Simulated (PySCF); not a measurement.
# Timings for TlHO2: TPSS and CAM-B3LYP

TlHO2 has 4 atoms, and is taken here as neutral and with spin multiplicity 1. A run at the CAM-B3LYP level (59 basis functions) needed 1.9 s in PySCF, on 2 threads of an Arm Neoverse V1, building on an earlier run. Every run below took under ten seconds.

Neighbour distances: Tl–O 1.89 to 2.03 Å, O–H 0.97 Å. Single points with forces, run with PySCF 2.14.0. Settings: Tl def2-SVP with ECP60, O def2-SVP, H def2-SVP (59 functions); density fitting; started from an earlier run. Hardware for each run: 2 threads of an Arm Neoverse V1.
- TPSS: 2.3 s; energy −323.33406 hartree, HOMO–LUMO gap 2.78 eV, dipole 3.51 D
- CAM-B3LYP: 1.9 s; energy −323.25938 hartree, HOMO–LUMO gap 7.49 eV, dipole 3.68 D

No ratio is drawn from the two times, because of a start from an earlier run.

The CAM-B3LYP run was launched with `OMP_NUM_THREADS=2 python run.py`.

Times are wall-clock times, each measured once on a host shared with other jobs, which makes it rough. The results hold for the settings shown, and need not be converged.
